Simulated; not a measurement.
# B64N63Se at 3 levels of theory: results, times and hardware

The system is a supercell of composition B64N63Se with a charge of −1 per cell. A run at the HSE06 level (128 atoms, 1×1×1 shifted k mesh) finished in 26 s, on one NVIDIA H100 GPU and 4 threads of an AMD EPYC 7R13 (Zen 3), building on an earlier run. Every run below took under a minute.

Cell: 128 atoms, edges of 9.953, 9.953 and 12.991 Å, angles of 90°, 90° and 120°, 8.71 Å³ per atom. Single points with forces, computed with an electronic-structure code. Settings: no spin polarisation. Hardware for each run: one NVIDIA H100 GPU and 4 threads of an AMD EPYC 7R13 (Zen 3).
- PBE (plane waves to 420 eV with PAW (an earlier set); 2×2×2 shifted mesh; started from an earlier run; also populations and analysis of states): 10 s; gap 1.76 eV, largest force 0.109 eV/Å
- r²SCAN (plane waves to 500 eV with PAW (an earlier set); 1×1×1 shifted mesh): 3.5 s; gap 2.08 eV, largest force 0.102 eV/Å
- HSE06 (plane waves to 420 eV with PAW (an earlier set); 1×1×1 shifted mesh; started from an earlier run; also populations and analysis of states): 26 s; gap 2.58 eV, largest force 0.207 eV/Å

No ratio to PBE is drawn for r²SCAN or HSE06, since the runs differ in settings.

Each time is the wall time of a single run on a shared host, where other jobs can slow it. Other jobs may have used the GPU too. The times of the program are those of a development build of December 2026. Gaps lie between the cell's highest filled and lowest empty level on the k mesh. The 1×1×1 mesh is coarse, and a denser one would cost more. Results belong to these settings; their convergence is not shown here.
